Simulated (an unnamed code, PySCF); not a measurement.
# RuO3 at 12 levels of theory: results, times and hardware

RuO3 has 4 atoms, and is taken here as neutral and with spin multiplicity 1. A run at the CCSD(T)/def2-TZVPP level (149 basis functions) finished in 8.8 min in PySCF, on 1 thread of an Intel Xeon at 2.3 GHz.

Neighbour distances: Ru–O 1.66 Å. Single points, run with PySCF 2.14.0. Settings: density fitting; core potential. Each run used 1 thread of an Intel Xeon at 2.3 GHz.

| Method | Basis | Energy (hartree) | Correlation energy (hartree) | HOMO–LUMO gap (eV) | Wall time | Notes |
| --- | --- | --- | --- | --- | --- | --- |
| PBE-D4 | def2-TZVPP (149 functions) | −320.49928 | – | 1.32 | 32 s |  |
| SVWN5 | def2-TZVPP (149 functions) | −318.96356 | – | 1.28 | 21 s |  |
| r²SCAN-D4 | def2-TZVPP (149 functions) | −320.60670 | – | 1.68 | 34 s |  |
| B3LYP-D4 | def2-TZVPP (149 functions) | −320.67268 | – | 3.39 | 20 s |  |
| PBE0-D4 | def2-TZVPP (149 functions) | −320.37715 | – | 3.85 | 21 s |  |
| ωB97M-V | def2-TZVPP (149 functions) | −320.46359 | – | 8.72 | 82 s |  |
| PBE-QIDH | def2-TZVPP (149 functions) | −320.29295 | – | – | 19 s | 3 frozen orbitals |
| MP2 | def2-QZVPP (259 functions) | −320.26950 | −1.66482 | – | 17 s | 3 frozen orbitals |
| CCSD(T) | def2-TZVPP (149 functions) | −320.08068 | −1.49300 | – | 8.8 min | 3 frozen orbitals |

No ratio to PBE-D4/def2-TZVPP is drawn for the higher levels, because of different settings or possibly different loads on the hosts. A busy host probably lengthened several of these runs.

Another geometry was used too. Neighbour distances: Ru–O 1.67 Å. Single points, run with the unnamed code. Settings: def2-SVP (73 functions); core potential. Each one ran with 1 thread of an Arm Neoverse V2.

| Method | Energy (hartree) | Correlation energy (hartree) | Notes |
| --- | --- | --- | --- |
| PBE | −320.18721 | – |  |
| HF | −318.24206 | – |  |
| B3LYP | −320.35229 | – |  |
| MP2 | −319.45829 | −1.21622 | 3 frozen orbitals |
| CCSD(T) | −319.38068 | −1.13861 | 3 frozen orbitals |

No ratio to PBE is drawn for B3LYP, MP2 or CCSD(T), since the runs differ in settings. MP2 gives 107 % of the correlation energy of CCSD(T).

The CCSD(T)/def2-TZVPP run was launched with `python input.py`.

Times are wall-clock times, each measured once on a host shared with other jobs, which makes it rough. The unnamed code was a development build of December 2026. Results belong to these settings; their convergence is not shown here.
